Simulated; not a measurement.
Timings for CH4OSe: r²SCAN, CCSD(T) and more

CH4OSe (SMILES [OH2+]C[Se]) has 7 atoms, and is taken here with a charge of +1 and with spin multiplicity 2. A run at the CCSD(T)/def2-SVP level (80 basis functions) finished in 23 s, on 1 thread of an Arm Neoverse V1. Every run below took under a minute.

Neighbour distances: C–Se 1.88 Å, C–O 1.57 Å, O–H 0.98 Å, C–H 1.09 Å. Single points, run with an electronic-structure code. Settings: unrestricted. Each one ran with 1 thread of an Arm Neoverse V1.

Method   Basis                       Energy (hartree)  Correlation energy (hartree)  Wall time  Notes
MP2      def2-TZVPP (166 functions)  −2515.29653       −0.65255                      17 s       11 frozen orbitals
CCSD(T)  def2-SVP (80 functions)     −2514.78531       −0.57974                      23 s       11 frozen orbitals

No ratio is drawn from the two times, since the runs differ in settings.

Another geometry was used too. Neighbour distances: C–Se 1.96 Å, C–O 1.49 Å, O–H 0.98 to 0.99 Å, C–H 1.09 Å. Single point, run with an electronic-structure code. Settings: def2-SVP (80 functions); unrestricted; no search from other starts. r²SCAN-D4 took 4.8 s on 1 thread of an Arm Neoverse V1. Result: energy −2516.48804 hartree.

The CCSD(T)/def2-SVP run was launched with:
    dft run input.yaml --threads 1 --pin off --max-ram 2610MiB --events-out events.jsonl --progress --plain --runs-dir runs

Each time is the wall time of a single run on a host shared with other jobs, which makes it rough. The program was a development build of December 2026, and later builds may differ in speed. Unless noted, its times include a search for a lower state from other starts. The results hold for the settings shown, and need not be converged.
